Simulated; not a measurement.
CH2ClNSSi at 11 levels of theory: results, times and hardware

CH2ClNSSi (SMILES S[Si]1(Cl)C=N1) has 7 atoms, and is taken here as neutral and with spin multiplicity 1. A run at the CCSD(T)/def2-TZVPP level (216 basis functions) took 1.8 min, on 2 threads of an Arm Neoverse V1. Every run below took under five minutes.

Neighbour distances include: Si–Cl 2.03 Å, Si–S 2.10 Å, Si–N 1.76 Å, Si–C 1.75 Å. Single points, run with an electronic-structure code. Each one ran with 2 threads of an Arm Neoverse V1.

Method      Basis                       Energy (hartree)  Correlation energy (hartree)  HOMO–LUMO gap (eV)  Dipole (D)  Wall time  Notes
BLYP-D4     def2-TZVPP (216 functions)  −1242.03063       –                             3.23                –           3.0 s
revPBE-D4   def2-TZVPP (216 functions)  −1241.82830       –                             3.24                –           3.1 s
B97M-V      def2-TZVPP (216 functions)  −1241.74964       –                             3.84                –           14 s
r²SCAN-D4   def2-TZVPP (216 functions)  −1241.91627       –                             3.63                1.55        7.5 s      also forces
HSE06-D4    def2-TZVPP (216 functions)  −1241.50805       –                             4.80                –           5.5 s
PBE0-D4     def2-TZVPP (216 functions)  −1241.53447       –                             5.59                –           4.9 s
r²SCANh-D4  def2-TZVPP (216 functions)  −1241.90500       –                             4.52                –           8.0 s
B2PLYP      def2-TZVPP (216 functions)  −1241.59686       –                             –                   –           8.0 s      17 frozen orbitals
MP2         def2-QZVPP (384 functions)  −1240.47068       −0.88843                      –                   –           24 s       17 frozen orbitals
RPA@PBE     def2-TZVPP (216 functions)  −1240.81727       −1.33387                      –                   –           6.5 s      17 frozen orbitals
CCSD(T)     def2-TZVPP (216 functions)  −1240.44979       −0.90474                      –                   –           1.8 min    17 frozen orbitals

With matching settings and hardware, B2PLYP/def2-TZVPP took about 2.7 times as long as BLYP-D4/def2-TZVPP, RPA@PBE/def2-TZVPP about 2.2 times and CCSD(T)/def2-TZVPP about 35 times. No ratio to BLYP-D4/def2-TZVPP is drawn for r²SCAN-D4/def2-TZVPP or MP2/def2-QZVPP, since the runs differ in settings.

The CCSD(T)/def2-TZVPP run was launched with:
    dft run in.yaml --threads 2 --pin off --events-out ev --progress --plain --max-ram 4352MiB

Times are wall-clock times, each measured once on a shared host, where other jobs can slow it. The program was a development build of December 2026, and later builds may differ in speed. Unless noted, its times include a search for a lower state from other starts. Results belong to these settings; their convergence is not shown here.
